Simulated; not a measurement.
# The cost of calculations on GaSiNH6

GaSiNH6 has 9 atoms, and is taken here with a charge of +1 and with spin multiplicity 2. A run at the PBE0/6-31G level (61 basis functions) finished in 5.5 s, on 2 threads of an Arm Neoverse V2.

Neighbour distances include: Ga–Si 2.40 Å, Ga–N 1.82 Å, Ga–H 1.57 Å, Si–H 1.49 Å. Single points, run with an electronic-structure code. Settings: unrestricted. Each one ran with 2 threads of an Arm Neoverse V2.

| Method | Basis | Energy (hartree) | Wall time | Notes |
| --- | --- | --- | --- | --- |
| CAM-B3LYP | def2-SVPD (130 functions) | −2272.08178 | 32 s | density fitting |
| PBE0 | 6-31G (61 functions) | −2271.52848 | 5.5 s |  |

No cost ratio is given, since the runs differ in settings.

The PBE0/6-31G run was launched with `dft run in.yaml --threads 2 --pin off --events-out ev --progress --plain --max-ram 4352MiB`.

Times are wall-clock times, each measured once on a shared host, where other jobs can slow it. The times of the program are those of a development build of December 2026. Unless noted, its times include a search for a lower state from other starts. The results hold for the settings shown, and need not be converged.
